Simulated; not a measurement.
# Timings for AlH6O3F: PBE, CCSD(T) and more

AlH6O3F has 11 atoms, and is taken here as neutral and with spin multiplicity 1. A run at the CCSD(T)/def2-TZVPP level (250 basis functions) finished in 85 s, on 8 threads of an Arm Neoverse V2. Every run below took under five minutes.

Neighbour distances: Al–O 1.70 to 1.94 Å, Al–H 1.63 Å, F–H 0.97 Å, O–H 0.95 to 0.98 Å. No bond of normal length joins AlH5O3 and HF, which come within 1.39 Å. The geometry need not be a minimum. Single points, computed with an electronic-structure code. Hardware for each run: 8 threads of an Arm Neoverse V2.

| Method | Basis | Energy (hartree) | Correlation energy (hartree) | HOMO–LUMO gap (eV) | Wall time | Notes |
| --- | --- | --- | --- | --- | --- | --- |
| LDA | def2-TZVPP (250 functions) | −568.54144 | – | – | 0.60 s |  |
| PBE-D4 | def2-TZVPP (250 functions) | −571.40148 | – | – | 0.85 s |  |
| B97M-V | def2-TZVPP (250 functions) | −571.70854 | – | – | 3.2 s |  |
| r²SCAN-D4 | def2-TZVPP (250 functions) | −571.69985 | – | – | 1.6 s |  |
| HF | STO-3G (35 functions) | −562.08577 | – | – | 0.10 s |  |
| B3LYP-D4 | def2-TZVPP (250 functions) | −571.91649 | – | – | 1.1 s |  |
| PBE0-D4 | def2-TZVPP (250 functions) | −571.42431 | – | 8.74 | 1.3 s |  |
| ωB97M-V | def2-TZVPP (250 functions) | −571.75680 | – | – | 3.6 s |  |
| PBE-QIDH | def2-TZVPP (250 functions) | −571.29929 | – | – | 2.4 s | 9 frozen orbitals |
| MP2 | def2-QZVPP (478 functions) | −570.98141 | −1.20749 | – | 9.0 s | 9 frozen orbitals |
| RPA@PBE | def2-TZVPP (250 functions) | −571.39796 | −1.70928 | – | 2.9 s | 9 frozen orbitals |
| CCSD(T) | def2-TZVPP (250 functions) | −570.91615 | −1.16581 | – | 85 s | 9 frozen orbitals |

With matching settings and hardware, PBE-QIDH/def2-TZVPP took about 0.76 times as long as B97M-V/def2-TZVPP, RPA@PBE/def2-TZVPP about as long and CCSD(T)/def2-TZVPP about 27 times. A ratio under one can come from fewer iterations or a quieter host. No ratio to B97M-V/def2-TZVPP is drawn for MP2/def2-QZVPP, since the runs differ in settings.

The CCSD(T)/def2-TZVPP run was launched with `dft run in.yaml --threads 8 --pin off --events-out ev --progress --plain --max-ram 19148MiB`.

Each time is the wall time of a single run on a host shared with other jobs, which makes it rough. The program was a development build of December 2026, and later builds may differ in speed. Unless noted, its times include a search for a lower state from other starts. Results belong to these settings; their convergence is not shown here.
